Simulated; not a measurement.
# How long does PBE0 take for C4H6F8O3Ru?

C4H6F8O3Ru has 22 atoms, and is taken here as neutral and with spin multiplicity 3, which need not be its ground state. A run at the PBE0/def2-SVP level (271 basis functions) finished in 9.0 s, on 8 threads of an Intel Xeon 6975P-C (Granite Rapids). Every run below took under a minute.

Neighbour distances include: Ru–O 2.42 to 2.63 Å, Ru–C 2.00 to 2.03 Å, C–F 1.35 to 1.37 Å, C–C 1.42 Å. Single points, run with an electronic-structure code. Settings: unrestricted. Each run used 8 threads of an Intel Xeon 6975P-C (Granite Rapids).
- r²SCAN-D4 (def2-SVP, 271 functions; no search from other starts; core potential): 4.8 s; energy −1273.90609 hartree
- HF (STO-3G, 108 functions): 12 s; energy −5556.60608 hartree

No ratio is drawn from the two times, since the runs differ in settings. ⟨S²⟩ of the unrestricted determinant reaches 2.37, against 2.00 for a pure spin state.

Another geometry was used too. Neighbour distances include: Ru–O 2.14 to 2.33 Å, Ru–C 2.02 to 2.07 Å, C–F 1.35 to 1.40 Å, C–C 1.46 Å. Single point, computed with an electronic-structure code. Settings: def2-SVP (271 functions); unrestricted; core potential. PBE0 took 9.0 s on 8 threads of an Intel Xeon 6975P-C (Granite Rapids). Result: energy −1273.16491 hartree.

The PBE0/def2-SVP run was launched with `dft run input.yaml --threads 8 --pin off --max-ram 27840MiB --events-out events.jsonl --progress --plain --runs-dir runs`.

Times are wall-clock times, each measured once on a shared host, where other jobs can slow it. The times of the program are those of a development build of December 2026. Unless noted, its times include a search for a lower state from other starts. The results hold for the settings shown, and need not be converged.
